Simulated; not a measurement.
What r²SCAN and CCSD(T) cost for C3H3BrN2

C3H3BrN2 (SMILES Brc1cnc[nH]1) has 9 atoms, and is taken here as neutral and with spin multiplicity 1. A run at the CCSD(T)/def2-SVP level (117 basis functions) finished in 28 s, on 2 threads of an Arm Neoverse V1. Every run below took under a minute.

Neighbour distances include: C–Br 1.87 Å, C–N 1.32 to 1.38 Å, C–C 1.39 Å, N–H 1.02 Å. Single points, computed with an electronic-structure code. Each one ran with 2 threads of an Arm Neoverse V1.

Method   Basis                       Energy (hartree)  Correlation energy (hartree)  Wall time  Notes
MP2      def2-TZVPP (245 functions)  −2797.87779       −1.15334                      11 s       14 frozen orbitals
CCSD(T)  def2-SVP (117 functions)    −2797.16007       −1.00458                      28 s       14 frozen orbitals

No ratio is drawn from the two times, since the runs differ in settings.

Another geometry was used too. Neighbour distances include: C–Br 1.87 Å, C–N 1.30 to 1.37 Å, C–C 1.37 Å, N–H 1.01 Å. Single point, computed with an electronic-structure code. Settings: def2-SVP (117 functions); no search from other starts. r²SCAN-D4 took 2.7 s on 2 threads of an Arm Neoverse V1. Result: energy −2799.16189 hartree, HOMO–LUMO gap 5.20 eV.

The CCSD(T)/def2-SVP run was launched with:
    dft run input.yaml --threads 2 --pin off --max-ram 5220MiB --events-out events.jsonl --progress --plain --runs-dir runs

Each time is the wall time of a single run on a host shared with other jobs, which makes it rough. The program was a development build of December 2026, and later builds may differ in speed. Unless noted, its times include a search for a lower state from other starts. Results belong to these settings; their convergence is not shown here.
